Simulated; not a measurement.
# The cost of calculations on Si2H5Cl2F

Si2H5Cl2F has 10 atoms, and is taken here as neutral and with spin multiplicity 1. A geometry optimisation at the B3LYP-D4/def2-SVP level (111 basis functions) needed 25 s, on 4 threads of an Arm Neoverse V1. Every run below took under a minute.

Neighbour distances at the start: Si–Cl 2.04 Å, Si–F 1.61 Å, Si–H 1.46 to 1.49 Å. No bond of normal length joins SiHCl2F and SiH4, which come within 1.87 Å. Geometry optimisation, run with an electronic-structure code. Settings: def2-SVP (111 functions). CAM-B3LYP took 15 s on 4 threads of an Intel Xeon 6975P-C (Granite Rapids). Result: energy −1601.82686 hartree, dipole 1.06 D.

Neighbour distances at the start: Si–Cl 2.05 Å, Si–F 1.62 Å, Si–H 1.46 to 1.50 Å. No bond of normal length joins SiHCl2F and SiH4, which come within 1.87 Å. Geometry optimisation, computed with an electronic-structure code. Settings: def2-SVP (111 functions). B3LYP-D4 took 25 s on 4 threads of an Arm Neoverse V1. Result: energy −1601.90445 hartree, dipole 1.11 D.

The B3LYP-D4 run was launched with `dft run input.yaml --threads 4 --pin off --max-ram 5120MiB --backend cpu --events-out ev --progress --plain --runs-dir out`.

Times are wall-clock times, each measured once on a shared host, where other jobs can slow it. The times of the program are those of a development build of December 2026. Unless noted, its times include a search for a lower state from other starts. The results hold for the settings shown, and need not be converged.
